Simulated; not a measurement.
# Timings for CH2AlSi: PBE, CCSD(T) and more

CH2AlSi has 5 atoms, and is taken here as neutral and with spin multiplicity 2. A run at the CCSD(T)/def2-TZVPP level (143 basis functions) took 26 s, on 2 threads of an Arm Neoverse V1. Every run below took under a minute.

Neighbour distances include: Al–Si 2.35 Å, Si–C 1.74 Å, Al–C 1.86 Å, Si–H 1.50 Å. Single points, computed with an electronic-structure code. Settings: def2-TZVPP (143 functions); unrestricted. Each one ran with 2 threads of an Arm Neoverse V1.

| Method | Energy (hartree) | Correlation energy (hartree) | Wall time | Notes |
| --- | --- | --- | --- | --- |
| PBE-D4 | −570.77582 | – | 2.4 s |  |
| r²SCAN-D4 | −571.03158 | – | 6.0 s |  |
| B3LYP-D4 | −571.15348 | – | 2.9 s |  |
| PBE0-D4 | −570.82186 | – | 3.0 s |  |
| ωB97M-V | −571.04582 | – | 11 s |  |
| CCSD(T) | −570.13059 | −0.36791 | 26 s | 11 frozen orbitals |

No ratio to PBE-D4 is drawn for the higher levels, because of different settings or searches for a lower state. ⟨S²⟩ of the unrestricted determinant reaches 0.93, against 0.75 for a pure spin state. The T1 diagnostic reaches 0.046, so coupled cluster is less dependable here than usual.

The CCSD(T) run was launched with `dft run in.yaml --threads 2 --pin off --events-out ev --progress --plain --max-ram 4352MiB`.

Times are wall-clock times, each measured once on a shared host, where other jobs can slow it. The program was a development build of December 2026, and later builds may differ in speed. Unless noted, its times include a search for a lower state from other starts. Results belong to these settings; their convergence is not shown here.
